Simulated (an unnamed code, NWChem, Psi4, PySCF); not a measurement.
C3HN at 15 levels of theory: results, times and hardware

C3HN (SMILES C#CC#N) has 5 atoms, and is taken here as neutral and with spin multiplicity 3, which need not be its ground state. A run at the CCSD(T)/def2-SVPD level (88 basis functions) needed 92 s in the unnamed code, on 1 thread of an Arm Neoverse V2.

Neighbour distances: C–N 1.15 Å, C–C 1.20 to 1.37 Å, C–H 1.07 Å. Single points, run with the unnamed code. Settings: def2-SVPD (88 functions); unrestricted. Hardware for each run: 1 thread of an Arm Neoverse V2.

Method    Energy (hartree)  Correlation energy (hartree)  Wall time  Notes
BLYP      −169.24778        –                             2.6 min
PBE       −169.08189        –                             2.5 min
HF        −168.27536        –                             23 s
B3LYP     −169.28731        –                             2.0 min
HSE06     −169.06932        –                             2.1 min
PBE0      −169.07794        –                             97 s
PBE-QIDH  −168.99714        –                             2.4 min    4 frozen orbitals
MP2       −168.74896        −0.47360                      48 s       4 frozen orbitals
RPA@PBE0  −168.96378        −0.71660                      2.4 min    4 frozen orbitals
CCSD(T)   −168.82212        −0.54676                      92 s       4 frozen orbitals

No ratio to PBE is drawn for the higher levels, because of different settings or searches for a lower state. ⟨S²⟩ of the unrestricted determinant reaches 2.17, against 2.00 for a pure spin state. MP2 gives 87 % of the correlation energy of CCSD(T).

The geometry is the same as above. Single points, computed with Psi4 1.11. Settings: def2-SVPD (88 functions); unrestricted.

Method   Energy (hartree)  Correlation energy (hartree)  Dipole (D)  Hardware                                             Notes
PBE      −169.08189        –                             3.66        1 thread, Intel Xeon 6975P-C (Granite Rapids)
r²SCAN   −169.18599        –                             3.89        1 thread, Intel Xeon 6975P-C (Granite Rapids)        also forces
HF       −168.27536        –                             4.37        1 thread, AMD EPYC 7R43 (Zen 3)                      also forces
ωB97M-V  −169.21520        –                             4.01        1 thread, Intel Xeon Platinum 8259CL (Cascade Lake)
B2PLYP   −169.11152        –                             –           1 thread, Intel Xeon Platinum 8259CL (Cascade Lake)  4 frozen orbitals; density fitting for correlation
MP2      −168.74896        −0.47360                      –           1 thread, AMD EPYC 7R43 (Zen 3)                      4 frozen orbitals
MP3      −168.77384        −0.49848                      –           1 thread, AMD EPYC 7R43 (Zen 3)                      4 frozen orbitals
CCSD     −168.79481        −0.51945                      –           1 thread, AMD EPYC 7R43 (Zen 3)                      4 frozen orbitals

⟨S²⟩ of the unrestricted determinant reaches 2.17, against 2.00 for a pure spin state. MP2 gives 91 % of the correlation energy of CCSD. The T1 diagnostic reaches 0.060, so coupled cluster is less dependable here than usual.

The geometry is the same as above. Single points, computed with PySCF 2.14.0. Settings: def2-SVPD (88 functions); unrestricted. Hardware for each run: 1 thread of an Arm Neoverse V2.

Method   Energy (hartree)  Correlation energy (hartree)  Dipole (D)  Notes
PBE      −169.08189        –                             3.66
r²SCAN   −169.18599        –                             3.89
B3LYP    −169.28731        –                             3.83
B2PLYP   −169.11151        –                             –           4 frozen orbitals
CCSD(T)  −168.82212        −0.54676                      –           4 frozen orbitals

⟨S²⟩ of the unrestricted determinant reaches 2.17, against 2.00 for a pure spin state.

The geometry is the same as above. Single points, computed with NWChem 7.3.0. Settings: def2-SVPD (88 functions); unrestricted.

Method  Energy (hartree)  Dipole (D)  Hardware                                        Notes
PBE     −169.08189        3.66        1 thread, Intel Xeon 6975P-C (Granite Rapids)
r²SCAN  −169.18599        3.89        1 thread, Intel Xeon 6975P-C (Granite Rapids)
B3LYP   −169.28731        3.83        1 thread, Intel Xeon 6975P-C (Granite Rapids)
B2PLYP  −169.11151        –           1 thread, Intel Xeon Platinum 8375C (Ice Lake)  4 frozen orbitals

The CCSD(T) (unnamed code) run was launched with:
    dft run job.yaml --threads 1 --pin off --max-ram 3480MiB --events-out events.jsonl --progress --plain --runs-dir runs

Each time is the wall time of a single run on a host shared with other jobs, which makes it rough. The unnamed code was a development build of December 2026, and later builds may differ in speed. Unless noted, its times include a search for a lower state from other starts. Results belong to these settings; their convergence is not shown here.
